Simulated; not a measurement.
How long does HSE06 take for Y2Al30N32?

The system is a supercell of composition Y2Al30N32. A run at the HSE06 level (64 atoms, 1×1×1 shifted k mesh) finished in 45 s, on 8 threads of an Intel Xeon 6975P-C (Granite Rapids).

Cell: 64 atoms, edges of 8.755 Å, angles of 90°, 10.49 Å³ per atom. Single points with forces, populations and analysis of states, run with an electronic-structure code. Settings: a 1×1×1 shifted k mesh; no spin polarisation; symmetry off. Each run used 8 threads of an Intel Xeon 6975P-C (Granite Rapids).

Method  Basis        Gap (eV)  Largest force (eV/Å)  Wall time  Notes
r²SCAN  PAW, 500 eV  4.44      0.173                 8.9 s      also fields on a grid
HSE06   PAW, 420 eV  5.16      0.085                 45 s

No ratio is drawn from the two times, since the runs differ in settings.

The HSE06 run was launched with:
    dft run in.yaml --threads 8 --pin off --max-ram 13300MiB --runs-dir r --events-out ev --progress --plain

Times are wall-clock times, each measured once on a host shared with other jobs, which makes it rough. The program was a development build of December 2026, and later builds may differ in speed. Gaps lie between the cell's highest filled and lowest empty level on the k mesh. The 1×1×1 mesh is coarse, and a denser one would cost more. Results belong to these settings; their convergence is not shown here.
